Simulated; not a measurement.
# How long does PBE0 take for CH5AlSSi?

CH5AlSSi (SMILES [CH2]1[AlH][SiH2]S1) has 9 atoms, and is taken here as neutral and with spin multiplicity 1. A geometry optimisation at the PBE0-D4/def2-TZVP level (172 basis functions) finished in 4.0 min, on 2 threads of an Intel Xeon Platinum 8259CL (Cascade Lake). Every run below took under five minutes.

Neighbour distances at the start include: Si–S 2.20 Å, Al–Si 2.44 Å, C–S 1.87 Å, Al–C 1.99 Å. Geometry optimisation, run with an electronic-structure code. Settings: def2-TZVP (172 functions). PBE0-D4 took 4.0 min on 2 threads of an Intel Xeon Platinum 8259CL (Cascade Lake). Result: energy −970.85914 hartree, dipole 1.37 D.

Neighbour distances at the start include: Si–S 2.05 Å, Al–Si 2.31 Å, C–S 1.79 Å, Al–C 1.95 Å. Geometry optimisation, computed with an electronic-structure code. Settings: def2-SVP (93 functions). PBE-D4 took 26 s on 2 threads of an Intel Xeon Platinum 8259CL (Cascade Lake). Result: energy −970.38876 hartree, dipole 1.99 D.

The PBE0-D4/def2-TZVP run was launched with `dft run in.yaml --threads 2 --pin off --events-out ev --progress --plain --max-ram 4352MiB`.

Times are wall-clock times, each measured once on a shared host, where other jobs can slow it. The times of the program are those of a development build of December 2026. Unless noted, its times include a search for a lower state from other starts. The results hold for the settings shown, and need not be converged.
